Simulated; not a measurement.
# KYTe2 at 7 levels of theory: results, times and hardware

The system is a crystal of composition KYTe2. A run at the G₀W₀@PBE level (4 atoms, 4×4×4 k mesh) took 14 min, on 2 threads of an Arm Neoverse V1.

Cell: 4 atoms, space group R-3m, edges of 8.573 Å, angles of 30.4°, 35.71 Å³ per atom. Single points, run with an electronic-structure code. Settings: no spin polarisation.

| Method | Basis | k mesh | Gap (eV) | Pressure (GPa) | Largest force (eV/Å) | Wall time | Hardware | Notes |
| --- | --- | --- | --- | --- | --- | --- | --- | --- |
| PBE | PAW, 420 eV | 6×6×6 | 1.31 | 0.3 | 0.017 | 11 s | 2 threads, Arm Neoverse V1 | also forces, stress, bands on a path and fields on a grid |
| r²SCAN | PAW, 500 eV | 4×4×4 | 1.67 | 0.1 | 0.001 | 4.8 s | 4 threads, Arm Neoverse N1 | also forces and stress |
| HSE06 | PAW, 420 eV | 4×4×4 | 2.03 | −0.1 | 0.077 | 3.6 min | 2 threads, Arm Neoverse V1 | also forces, stress and bands on a path |
| PBE0 | PAW, 420 eV | 4×4×4 | 2.69 | −0.1 | 0.072 | 3.7 min | 2 threads, Arm Neoverse V1 | also forces, stress and bands on a path |
| G₀W₀@PBE | PAW, 420 eV | 4×4×4 | 2.36 | – | – | 14 min | 2 threads, Arm Neoverse V1 | 426 empty bands; screening to 120 eV; contour deformation |
| G₀W₀@r²SCAN | PAW, 500 eV | 4×4×4 | 2.48 | – | – | 14 min | 2 threads, Intel Xeon at 2.5 GHz (Skylake/Cascade Lake) | 232 empty bands; screening to 80 eV; contour deformation |

No ratio to PBE is drawn for the higher levels, since the runs differ in hardware or settings. The 2.36 eV of G₀W₀@PBE is a quasiparticle gap; its starting point has 1.30 eV.

Starting cell: 4 atoms, space group R-3m, edges of 8.637 Å, angles of 30.2°, 36.10 Å³ per atom. Relaxations of cell and atoms, run with an electronic-structure code. Settings: a 6×6×6 k mesh; no spin polarisation. Hardware for each run: 2 threads of an Arm Neoverse V2.

| Method | Basis | Relaxed volume (Å³/atom) | Gap (eV) | Wall time | Notes |
| --- | --- | --- | --- | --- | --- |
| PBEsol | PAW, 420 eV | 34.32 | 1.14 | 17 s |  |
| r²SCAN | PAW, 500 eV | 35.71 | 1.68 | 37 s | also fields on a grid |

No cost ratio is given, since the runs differ in settings.

The G₀W₀@PBE run was launched with `dft run input.yaml --threads 2 --pin off --max-ram 2211MiB --backend cpu --events-out ev --progress --plain --runs-dir out`.

Times are wall-clock times, each measured once on a shared host, where other jobs can slow it. The program was a development build of December 2026, and later builds may differ in speed. Gaps are read on the k mesh, which can miss the band edges. The results hold for the settings shown, and need not be converged.
